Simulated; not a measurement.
# What PBE and CCSD(T) cost for C3H7ClSi

C3H7ClSi (SMILES CC1C[SiH]1Cl) has 12 atoms, and is taken here as neutral and with spin multiplicity 1. A run at the CCSD(T)/def2-TZVPP level (275 basis functions) needed 2.0 min, on 4 threads of an Intel Xeon Platinum 8488C (Sapphire Rapids). Every run below took under five minutes.

Neighbour distances include: Si–Cl 2.05 Å, Si–C 1.83 to 1.84 Å, C–C 1.51 to 1.56 Å, Si–H 1.47 Å. Single points, run with an electronic-structure code. Each run used 4 threads of an Intel Xeon Platinum 8488C (Sapphire Rapids).

| Method | Basis | Energy (hartree) | Correlation energy (hartree) | HOMO–LUMO gap (eV) | Dipole (D) | Wall time | Notes |
| --- | --- | --- | --- | --- | --- | --- | --- |
| PBE-D4 | def2-TZVPP (275 functions) | −867.81075 | – | 5.16 | 1.33 | 2.3 s | also forces |
| r²SCAN-D4 | def2-TZVPP (275 functions) | −868.17914 | – | 5.76 | 1.37 | 3.8 s | also forces |
| B3LYP-D4 | def2-TZVPP (275 functions) | −868.36178 | – | 6.81 | 1.31 | 4.4 s | also forces |
| PBE0-D4 | def2-TZVPP (275 functions) | −867.89651 | – | 7.25 | – | 2.8 s |  |
| ωB97X-V | def2-TZVPP (275 functions) | −868.16057 | – | 11.62 | – | 6.5 s |  |
| B2PLYP | def2-TZVPP (275 functions) | −867.93931 | – | – | – | 5.5 s | 13 frozen orbitals |
| MP2 | def2-QZVPP (521 functions) | −867.10074 | −0.88624 | – | – | 23 s | 13 frozen orbitals |
| CCSD(T) | def2-TZVPP (275 functions) | −867.10565 | −0.91836 | – | – | 2.0 min | 13 frozen orbitals |

With matching settings and hardware, r²SCAN-D4/def2-TZVPP took about 1.7 times as long as PBE-D4/def2-TZVPP, and B3LYP-D4/def2-TZVPP about 2.0 times. No ratio to PBE-D4/def2-TZVPP is drawn for the other higher levels, since the runs differ in settings.

The CCSD(T)/def2-TZVPP run was launched with `dft run in.yaml --threads 4 --pin off --events-out ev --progress --plain --max-ram 10444MiB`.

Each time is the wall time of a single run on a host shared with other jobs, which makes it rough. The times of the program are those of a development build of December 2026. Unless noted, its times include a search for a lower state from other starts. The results hold for the settings shown, and need not be converged.
